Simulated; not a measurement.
# Ti2Te3 at 9 levels of theory: results, times and hardware

Ti2Te3 has 5 atoms, and is taken here as neutral and with spin multiplicity 1. A run at the CCSD(T)/def2-SVP level (140 basis functions) took 97 s, on 4 threads of an Arm Neoverse V2, building on an earlier run.

Neighbour distances: Ti–Te 2.65 Å, Ti–Ti 2.39 Å. Single points, computed with an electronic-structure code. Settings: core potential.

| Method | Basis | Energy (hartree) | Correlation energy (hartree) | HOMO–LUMO gap (eV) | Wall time | Hardware | Notes |
| --- | --- | --- | --- | --- | --- | --- | --- |
| PBE-D4 | def2-TZVP (240 functions) | −2502.78627 | – | 0.97 | 6.5 s | 4 threads, Arm Neoverse V2 | no search from other starts; started from an earlier run; also forces |
| r²SCAN-D4 | def2-TZVP (240 functions) | −2503.47392 | – | 1.18 | 12 s | 4 threads, Arm Neoverse V2 | no search from other starts; started from an earlier run |
| HF | def2-TZVP (240 functions) | −2497.90792 | – | – | 34 s | 4 threads, Intel Xeon 6975P-C (Granite Rapids) | also forces |
| HSE06-D4 | def2-TZVP (240 functions) | −2502.80715 | – | 1.74 | 11 s | 4 threads, Arm Neoverse V2 | no search from other starts; started from an earlier run |
| PBE0-D4 | def2-TZVP (240 functions) | −2502.82644 | – | 2.46 | 11 s | 4 threads, Arm Neoverse V2 | no search from other starts; started from an earlier run |
| r²SCANh-D4 | def2-TZVP (240 functions) | −2503.40160 | – | 1.75 | 16 s | 4 threads, Arm Neoverse V2 | no search from other starts; started from an earlier run |
| MP2 | def2-TZVP (240 functions) | −2500.16778 | −2.25986 | – | 33 s | 4 threads, Arm Neoverse V2 | 22 frozen orbitals; no search from other starts; started from an earlier run |
| RPA@PBE | def2-TZVP (240 functions) | −2500.66922 | −2.92307 | – | 16 s | 4 threads, Arm Neoverse V2 | 22 frozen orbitals; no search from other starts; started from an earlier run |
| CCSD(T) | def2-SVP (140 functions) | −2498.74486 | −1.08560 | – | 97 s | 4 threads, Arm Neoverse V2 | 22 frozen orbitals; no search from other starts; started from an earlier run |

No ratio to PBE-D4/def2-TZVP is drawn for the higher levels, since the runs differ in settings.

The CCSD(T)/def2-SVP run was launched with `dft run in.yaml --threads 4 --pin off --events-out ev --progress --plain --max-ram 4787MiB`.

Each time is the wall time of a single run on a shared host, where other jobs can slow it. The times of the program are those of a development build of December 2026. Unless noted, its times include a search for a lower state from other starts. The results hold for the settings shown, and need not be converged.
